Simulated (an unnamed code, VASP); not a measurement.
# What PBE and B3LYP cost for Ca

The system is a crystal of composition Ca. A run at the B3LYP-D3(BJ) level (1 atom, 5×5×5 k mesh) finished in 5.3 min in VASP, with 1 MPI rank on an Intel Xeon Platinum 8259CL (Cascade Lake).

Cell: 1 atom, space group Im-3m, edges of 3.880 Å, angles of 109.5°, 44.96 Å³ per atom. Single points, run with VASP 6.6.1. Settings: no spin polarisation.

| Method | Basis | k mesh | Gap (eV) | Pressure (GPa) | Wall time | Hardware | Notes |
| --- | --- | --- | --- | --- | --- | --- | --- |
| LDA | PAW (Ca_sv), 520 eV | 10×10×10 | none | −2.5 | 22 s | 1 MPI rank, Intel Xeon Platinum 8259CL (Cascade Lake) | also field gradients |
| PBE | PAW (Ca_sv), 520 eV | 10×10×10 | none | −1.0 | 44 s | 1 MPI rank, Intel Xeon Platinum 8259CL (Cascade Lake) | also field gradients |
| r²SCAN | PAW (Ca_sv), 520 eV | 10×10×10 | none | −0.6 | 2.2 min | 1 MPI rank, Intel Xeon Platinum 8259CL (Cascade Lake) | also field gradients |
| B3LYP-D3(BJ) | PAW (Ca_sv), 400 eV | 5×5×5 | none | −2.2 | 5.3 min | 1 MPI rank, Intel Xeon Platinum 8259CL (Cascade Lake) |  |
| PBE0 | PAW (Ca_sv), 400 eV | 6×6×6 | none | −0.2 | 11 min | 1 MPI rank, Intel Xeon Platinum 8375C (Ice Lake) |  |

With matching settings and hardware, r²SCAN took about 6.1 times as long as LDA. No ratio to LDA is drawn for B3LYP-D3(BJ) or PBE0, since the runs differ in hardware or settings. The times of r²SCAN, B3LYP-D3(BJ) and PBE0 include a first step with PBE, which took 17 s, 10 s and 4.8 s. A busy host probably lengthened the run of PBE0.

The starting cell is the same as above. Relaxations of cell and atoms, computed with the unnamed code. Settings: an 8×8×8 k mesh; no spin polarisation.

| Method | Basis | Relaxed volume (Å³/atom) | Gap (eV) |
| --- | --- | --- | --- |
| PBE | all-electron LAPW | 42.07 | none |
| r²SCAN | PAW, 500 eV | 43.31 | none |

Starting cell: 1 atom, space group Im-3m, edges of 3.833 Å, angles of 109.5°, 43.36 Å³ per atom. Relaxation of cell and atoms, run with the unnamed code. Settings: plane waves to 420 eV with PAW; a 6×6×6 k mesh; no spin polarisation; HSE06. Result: relaxed volume 44.46 Å³/atom, no gap.

Each step of the B3LYP-D3(BJ) run was launched with `mpirun -np 1 vasp_std > vasp.out`.

Times are wall-clock times, each measured once on a shared host, where other jobs can slow it. Results belong to these settings; their convergence is not shown here.
